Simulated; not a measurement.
# How long does r²SCAN take for MgB2C2?

The system is a crystal of composition MgB2C2. A relaxation of cell and atoms at the r²SCAN+rVV10 level (5 atoms, 10×10×10 k mesh) finished in 19 s, on 2 threads of an AMD EPYC 9R45 (Zen 5). Every run below took under a minute.

Starting cell: 5 atoms, space group R-3m, edges of 6.902 Å, angles of 23.1°, 8.90 Å³ per atom. Relaxation of cell and atoms, run with an electronic-structure code. Further output: fields on a grid. Settings: plane waves to 500 eV with PAW; a 10×10×10 k mesh; no spin polarisation. r²SCAN+rVV10 took 19 s on 2 threads of an AMD EPYC 9R45 (Zen 5). Result: relaxed volume 8.90 Å³/atom, gap 0.87 eV.

Starting cell: 10 atoms, space group P1, edges of 13.847, 6.935 and 6.917 Å, angles of 22.8°, 22.7° and 23°, 8.78 Å³ per atom. Relaxation of cell and atoms, computed with an electronic-structure code. Settings: plane waves to 420 eV with PAW; a 4×8×8 k mesh; no spin polarisation. PBEsol took 43 s on 2 threads of an AMD EPYC 9R45 (Zen 5). Result: relaxed volume 8.91 Å³/atom, gap 0.56 eV.

The r²SCAN+rVV10 run was launched with `dft run input.yaml --threads 2 --pin off --max-ram 2211MiB --backend cpu --events-out ev --progress --plain --runs-dir out`.

Each time is the wall time of a single run on a host shared with other jobs, which makes it rough. The times of the program are those of a development build of December 2026. Gaps are read on the k mesh, which can miss the band edges. The results hold for the settings shown, and need not be converged.
